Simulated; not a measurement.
# Ga4Te5 at 3 levels of theory: results, times and hardware

Ga4Te5 has 9 atoms, and is taken here with a charge of +1 and with spin multiplicity 2. A run at the PBE0-D4/def2-SVP level (258 basis functions) needed 14 s, on 4 threads of an AMD EPYC 9R45 (Zen 5).

Neighbour distances: Ga–Te 2.51 to 2.79 Å. Single points, computed with an electronic-structure code. Settings: def2-SVP (258 functions); unrestricted; no search from other starts; core potential. Each run used 4 threads of an AMD EPYC 9R45 (Zen 5).

| Method | Energy (hartree) | Wall time | Notes |
| --- | --- | --- | --- |
| PBE-D4 | −9037.52664 | 4.4 s | started from an earlier run |
| r²SCAN-D4 | −9039.18121 | 11 s | started from an earlier run |
| PBE0-D4 | −9037.75211 | 14 s |  |

No ratio to PBE-D4 is drawn for r²SCAN-D4 or PBE0-D4, because of different settings or a start from an earlier run.

The PBE0-D4 run was launched with `dft run in.yaml --threads 4 --pin off --events-out ev --progress --plain --max-ram 6963MiB`.

Times are wall-clock times, each measured once on a host shared with other jobs, which makes it rough. The times of the program are those of a development build of December 2026. The results hold for the settings shown, and need not be converged.
